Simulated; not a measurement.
# C2H7GaSi at 2 levels of theory: results, times and hardware

C2H7GaSi (SMILES CC[SiH-][GaH+]) has 11 atoms, and is taken here as neutral and with spin multiplicity 1. A run at the r²SCAN-D4/def2-SVP level (113 basis functions) needed 2.7 s, on 2 threads of an Arm Neoverse V1. Every run below took under ten seconds.

Neighbour distances include: Ga–Si 2.52 Å, Si–C 1.95 Å, C–C 1.52 Å, Ga–H 1.88 Å. Single points, computed with an electronic-structure code. Each one ran with 2 threads of an Arm Neoverse V1.
- r²SCAN-D4 (def2-SVP, 113 functions; no search from other starts): 2.7 s; energy −2294.20623 hartree
- HF (STO-3G, 44 functions): 1.2 s; energy −2265.20149 hartree

No cost ratio is given, since the runs differ in settings.

The r²SCAN-D4/def2-SVP run was launched with `dft run input.yaml --threads 2 --pin off --max-ram 4350MiB --events-out events.jsonl --progress --plain --runs-dir runs`.

Times are wall-clock times, each measured once on a host shared with other jobs, which makes it rough. The program was a development build of December 2026, and later builds may differ in speed. Unless noted, its times include a search for a lower state from other starts. Results belong to these settings; their convergence is not shown here.
